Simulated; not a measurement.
# C3H7FN2 at 8 levels of theory: results, times and hardware

C3H7FN2 (SMILES N=C(CN)CF) has 13 atoms, and is taken here as neutral and with spin multiplicity 1. A run at the CCSD(T)/def2-TZVPP level (284 basis functions) needed 3.2 min, on 4 threads of an Intel Xeon Platinum 8488C (Sapphire Rapids). Every run below took under five minutes.

Neighbour distances include: C–F 1.38 Å, C–N 1.26 to 1.45 Å, C–C 1.50 to 1.51 Å, N–H 1.01 to 1.03 Å. Single points, run with an electronic-structure code. Hardware for each run: 4 threads of an Intel Xeon Platinum 8488C (Sapphire Rapids).

| Method | Basis | Energy (hartree) | Correlation energy (hartree) | HOMO–LUMO gap (eV) | Dipole (D) | Wall time | Notes |
| --- | --- | --- | --- | --- | --- | --- | --- |
| PBE-D4 | def2-TZVPP (284 functions) | −327.61505 | – | 4.80 | 2.72 | 1.9 s | also forces |
| r²SCAN-D4 | def2-TZVPP (284 functions) | −327.81567 | – | 5.34 | 2.75 | 3.0 s | also forces |
| B3LYP-D4 | def2-TZVPP (284 functions) | −328.00924 | – | 6.92 | 2.72 | 3.8 s | also forces |
| PBE0-D4 | def2-TZVPP (284 functions) | −327.63189 | – | 7.42 | – | 2.2 s |  |
| ωB97X-V | def2-TZVPP (284 functions) | −327.88816 | – | 12.21 | – | 5.5 s |  |
| B2PLYP | def2-TZVPP (284 functions) | −327.74190 | – | – | – | 4.8 s | 6 frozen orbitals |
| MP2 | def2-QZVPP (552 functions) | −327.38809 | −1.24804 | – | – | 23 s | 6 frozen orbitals |
| CCSD(T) | def2-TZVPP (284 functions) | −327.37126 | −1.24597 | – | – | 3.2 min | 6 frozen orbitals |

At the same numerical settings on the same kind of machine, r²SCAN-D4/def2-TZVPP took about 1.6 times as long as PBE-D4/def2-TZVPP, and B3LYP-D4/def2-TZVPP about 1.9 times. No ratio to PBE-D4/def2-TZVPP is drawn for the other higher levels, since the runs differ in settings.

The CCSD(T)/def2-TZVPP run was launched with `dft run in.yaml --threads 4 --pin off --events-out ev --progress --plain --max-ram 10444MiB`.

Each time is the wall time of a single run on a host shared with other jobs, which makes it rough. The times of the program are those of a development build of December 2026. Unless noted, its times include a search for a lower state from other starts. The results hold for the settings shown, and need not be converged.
